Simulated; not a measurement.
# C4H5BrClF at 2 levels of theory: results, times and hardware

C4H5BrClF (SMILES FCC=C(Br)CCl) has 12 atoms, and is taken here as neutral and with spin multiplicity 1. A run at the r²SCAN-D4/def2-SVP level (145 basis functions) finished in 1.1 s, on 4 threads of an Intel Xeon Platinum 8375C (Ice Lake). Every run below took under ten seconds.

Neighbour distances include: C–Br 1.92 Å, C–Cl 1.78 Å, C–F 1.37 Å, C–C 1.32 to 1.49 Å. Single points, computed with an electronic-structure code. Each run used 4 threads of an Intel Xeon Platinum 8375C (Ice Lake).
- r²SCAN-D4 (def2-SVP, 145 functions; no search from other starts): 1.1 s; energy −3288.78257 hartree
- HF (STO-3G, 57 functions): 0.24 s; energy −3249.77656 hartree

No cost ratio is given, since the runs differ in settings.

The r²SCAN-D4/def2-SVP run was launched with `dft run input.yaml --threads 4 --pin off --max-ram 7830MiB --events-out events.jsonl --progress --plain --runs-dir runs`.

Times are wall-clock times, each measured once on a host shared with other jobs, which makes it rough. The program was a development build of December 2026, and later builds may differ in speed. Unless noted, its times include a search for a lower state from other starts. Results belong to these settings; their convergence is not shown here.
